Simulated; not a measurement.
# Sn35HSe36: results and run times by method

The system is a supercell of composition Sn35HSe36. A run at the HSE06 level (72 atoms, 1×1×1 shifted k mesh) needed 2.6 min, on one NVIDIA H100 GPU and 4 threads of an AMD EPYC 7R13 (Zen 3), building on an earlier run.

Cell: 72 atoms, edges of 11.812, 12.624 and 13.676 Å, angles of 90°, 28.32 Å³ per atom. Single points with forces, run with an electronic-structure code. Settings: spin-polarised; total moment held. Each one ran with one NVIDIA H100 GPU and 4 threads of an AMD EPYC 7R13 (Zen 3).
- PBE (plane waves to 420 eV with PAW (an earlier set); 2×2×2 shifted mesh; started from an earlier run; also populations, field gradients and analysis of states): 54 s; no gap, largest force 0.084 eV/Å, net moment 1.00 μB
- r²SCAN (plane waves to 500 eV with PAW (an earlier set); 1×1×1 shifted mesh): 16 s; gap 0.06 eV, largest force 0.314 eV/Å, net moment 1.00 μB
- HSE06 (plane waves to 420 eV with PAW (an earlier set); 1×1×1 shifted mesh; started from an earlier run; also populations, field gradients and analysis of states): 2.6 min; largest force 0.321 eV/Å

No ratio to PBE is drawn for r²SCAN or HSE06, since the runs differ in settings. At one k point in this cell, the results of HSE06 may be off.

Times are wall-clock times, each measured once on a shared host, where other jobs can slow it. Other jobs may have used the GPU too. The times of the program are those of a development build of December 2026. With spin, its times can include a search for a lower state. Gaps lie between the cell's highest filled and lowest empty level on the k mesh. Results belong to these settings; their convergence is not shown here.
